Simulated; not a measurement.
# HfNH4OF3: results and run times by method

HfNH4OF3 has 10 atoms, and is taken here as neutral and with spin multiplicity 1. A geometry optimisation at the PBE0-D4/def2-SVP level (122 basis functions) finished in 27 s, on 2 threads of an AMD EPYC 9R45 (Zen 5).

Neighbour distances at the start: Hf–F 1.90 Å, Hf–N 2.35 Å, O–H 0.96 to 0.97 Å, N–H 1.02 Å. No bond of normal length joins HfNH2F3 and H2O, which come within 2.31 Å. Geometry optimisation, run with an electronic-structure code. Settings: def2-SVP (122 functions); core potential. PBE0-D4 took 27 s on 2 threads of an AMD EPYC 9R45 (Zen 5). Result: energy −479.47731 hartree, dipole 5.14 D.

Neighbour distances at the start: Hf–F 1.91 to 1.92 Å, Hf–N 2.15 Å, O–H 0.97 to 0.99 Å, N–H 1.02 Å. No bond of normal length joins HfNH2F3 and H2O, which come within 2.26 Å. Geometry optimisation, computed with an electronic-structure code. Settings: def2-SVP (122 functions); core potential. r²SCAN-D4 took 60 s on 4 threads of an AMD EPYC 7B13 (Zen 3). Result: energy −479.75467 hartree, dipole 4.57 D.

The PBE0-D4 run was launched with `dft run input.yaml --threads 2 --pin off --max-ram 3072MiB --backend cpu --events-out ev --progress --plain --runs-dir out`.

Each time is the wall time of a single run on a host shared with other jobs, which makes it rough. The program was a development build of December 2026, and later builds may differ in speed. Unless noted, its times include a search for a lower state from other starts. Results belong to these settings; their convergence is not shown here.
